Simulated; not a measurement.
TlIn at 2 levels of theory: results, times and hardware

The system is a crystal of composition TlIn. A run at the r²SCAN level (2 atoms, 12×12×12 k mesh) finished in 6.8 s, on 4 threads of an Arm Neoverse V1. Every run below took under a minute.

Cell: 2 atoms, space group R-3m, edges of 5.913 Å, angles of 33.5°, 28.12 Å³ per atom. Single points with forces and stress, run with an electronic-structure code. Settings: no spin polarisation.

Method  Basis        k mesh    Gap (eV)  Pressure (GPa)  Wall time  Hardware                    Notes
PBE     PAW, 420 eV  18×18×18  none      1.4             46 s       1 thread, Arm Neoverse V2   also analysis of states
r²SCAN  PAW, 500 eV  12×12×12  none      0.0             6.8 s      4 threads, Arm Neoverse V1

No cost ratio is given, since the runs differ in hardware and settings.

The r²SCAN run was launched with:
    dft run input.yaml --threads 4 --pin off --max-ram 9216MiB --backend cpu --events-out ev --progress --plain --runs-dir out

Each time is the wall time of a single run on a host shared with other jobs, which makes it rough. The times of the program are those of a development build of December 2026. The results hold for the settings shown, and need not be converged.
